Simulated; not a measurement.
Timings for Si2SbPH6: HF and r²SCAN

Si2SbPH6 (SMILES [SiH4].[SiH]#[P]=[SbH]) has 10 atoms, and is taken here as neutral and with spin multiplicity 1. A run at the r²SCAN-D4/def2-SVP level (110 basis functions) needed 1.6 s, on 2 threads of an Intel Xeon 6975P-C (Granite Rapids).

Neighbour distances: Sb–P 2.35 Å, Si–P 2.22 Å, Sb–H 1.79 Å, Si–H 1.46 to 1.50 Å. No bond of normal length joins SiSbPH2 and SiH4, which come within 3.14 Å. Single points, run with an electronic-structure code. Each one ran with 2 threads of an Intel Xeon 6975P-C (Granite Rapids).

Method     Basis                     Energy (hartree)  HOMO–LUMO gap (eV)  Wall time  Notes
r²SCAN-D4  def2-SVP (110 functions)  −1163.83317       1.63                1.6 s      no search from other starts; core potential
HF         STO-3G (60 functions)     −7162.85340       –                   1.0 s

No ratio is drawn from the two times, since the runs differ in settings.

The r²SCAN-D4/def2-SVP run was launched with:
    dft run input.yaml --threads 2 --pin off --max-ram 4350MiB --events-out events.jsonl --progress --plain --runs-dir runs

Each time is the wall time of a single run on a host shared with other jobs, which makes it rough. The times of the program are those of a development build of December 2026. Unless noted, its times include a search for a lower state from other starts. The results hold for the settings shown, and need not be converged.
